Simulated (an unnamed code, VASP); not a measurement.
# What PBE and HSE06 cost for Zr

The system is a crystal of composition Zr. A relaxation of cell and atoms at the HSE06 level (2 atoms, 5×5×3 k mesh) needed 1.9 min in the unnamed code, on 2 threads of an Intel Xeon at 2.5 GHz (Skylake/Cascade Lake).

Starting cell: 2 atoms, space group P6_3/mmc, edges of 3.232, 3.232 and 5.147 Å, angles of 90°, 90° and 120°, 23.28 Å³ per atom. Relaxations of cell and atoms, run with the unnamed code. Settings: no spin polarisation.

| Method | Basis | k mesh | Relaxed volume (Å³/atom) | Gap (eV) | Wall time | Hardware | Notes |
| --- | --- | --- | --- | --- | --- | --- | --- |
| PBE-D4 | PAW, 420 eV | 9×9×5 | 23.04 | none | 7.6 s | 2 threads, Intel Xeon at 2.5 GHz (Skylake/Cascade Lake) | also fields on a grid |
| r²SCAN | PAW, 500 eV | 9×9×5 | 23.49 | none | 9.1 s | 2 threads, Arm Neoverse V2 | also fields on a grid |
| HF | PAW, 420 eV | 5×5×3 | 26.19 | none | 3.4 min | 2 threads, Intel Xeon at 2.5 GHz (Skylake/Cascade Lake) |  |
| HSE06 | PAW, 420 eV | 5×5×3 | 23.39 | none | 1.9 min | 2 threads, Intel Xeon at 2.5 GHz (Skylake/Cascade Lake) |  |
| PBE0 | PAW, 420 eV | 5×5×3 | 23.42 | none | 1.9 min | 2 threads, Intel Xeon at 2.5 GHz (Skylake/Cascade Lake) |  |
| PBEsol0 | PAW, 420 eV | 5×5×3 | 22.81 | none | 1.9 min | 2 threads, Intel Xeon at 2.5 GHz (Skylake/Cascade Lake) |  |

No ratio to PBE-D4 is drawn for the higher levels, since the runs differ in hardware or settings.

The cell is the same as at the start above. Single points with forces and stress, run with VASP 6.6.1. Settings: plane waves to 520 eV with PAW (Zr_sv); no spin polarisation.

| Method | k mesh | Gap (eV) | Pressure (GPa) | Hardware |
| --- | --- | --- | --- | --- |
| LDA | 9×9×5 | none | −6.0 | 1 MPI rank, Intel Xeon 6975P-C (Granite Rapids) |
| r²SCAN | 9×9×5 | none | 0.9 | 1 MPI rank, Intel Xeon 6975P-C (Granite Rapids) |
| HF | 5×5×3 | none | 14.4 | 1 MPI rank, AMD EPYC 7R43 (Zen 3) |
| HSE06 | 6×6×4 | none | 0.7 | 1 MPI rank, Intel Xeon Platinum 8259CL (Cascade Lake) |

The cell is the same as above. Single points with forces and stress, run with the unnamed code. Settings: no spin polarisation.

| Method | Basis | k mesh | Gap (eV) | Pressure (GPa) | Wall time | Hardware | Notes |
| --- | --- | --- | --- | --- | --- | --- | --- |
| PBEsol | PAW (an earlier set), 420 eV | 5×5×3 | none | −3.0 | 0.93 s | 2 threads, Intel Xeon at 2.3 GHz | also populations and field gradients |
| PBE0 | PAW, 420 eV | 6×6×4 | none | 0.7 | 23 s | 1 × NVIDIA H100 + 2 threads, AMD EPYC 7R13 (Zen 3) |  |

No cost ratio is given, since the runs differ in hardware and settings.

The HSE06 (unnamed code) run was launched with `dft run input.yaml --threads 2 --pin off --max-ram 5632MiB --backend cpu --events-out ev --progress --plain --runs-dir out`.

Each time is the wall time of a single run on a shared host, where other jobs can slow it. Other jobs may have used the GPU too. The unnamed code was a development build of December 2026, and later builds may differ in speed. The 5×5×3 mesh is coarse, and a denser one would cost more. The results hold for the settings shown, and need not be converged.
